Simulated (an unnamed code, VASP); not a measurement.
# CmSe at 3 levels of theory: results, times and hardware

The system is a crystal of composition CmSe. A run at the HSE06 level (2 atoms, 6×6×6 k mesh) needed 2.3 h in VASP, with 1 MPI rank on an AMD EPYC (Zen 5).

Cell: 2 atoms, space group Pm-3m, edges of 3.640 Å, angles of 90°, 24.11 Å³ per atom. Single points, run with VASP 6.6.1.
- PBE+U (plane waves to 500 eV with PAW (Cm, Se); 8×8×8 mesh; U = 4 eV on Cm; no spin polarisation; also fields on a grid): 2.1 min with 1 MPI rank on an AMD EPYC (Zen 3); no gap, pressure 2.1 GPa
- HSE06 (plane waves to 400 eV with PAW (Cm, Se); 6×6×6 mesh; spin-polarised; also populations): 2.3 h with 1 MPI rank on an AMD EPYC (Zen 5); no gap, pressure −2.2 GPa, net moment 7.90 μB

No ratio is drawn from the two times, since the runs differ in hardware and settings. The time of HSE06 includes a first step with PBE, which took 31 s.

Another cell: 2 atoms, space group Pm-3m, edges of 3.621 Å, angles of 90°, 23.75 Å³ per atom. Single point with forces and stress, computed with the unnamed code. Settings: plane waves to 500 eV with PAW; a 10×10×10 k mesh; no spin polarisation; r²SCAN. Result: no gap, pressure 0.1 GPa.

Each step of the HSE06 run was launched with `mpirun -np 1 vasp_std > vasp.out`.

Each time is the wall time of a single run on a shared host, where other jobs can slow it. The unnamed code was a development build of December 2026. Some runs may not have reached the lowest state. The results hold for the settings shown, and need not be converged.
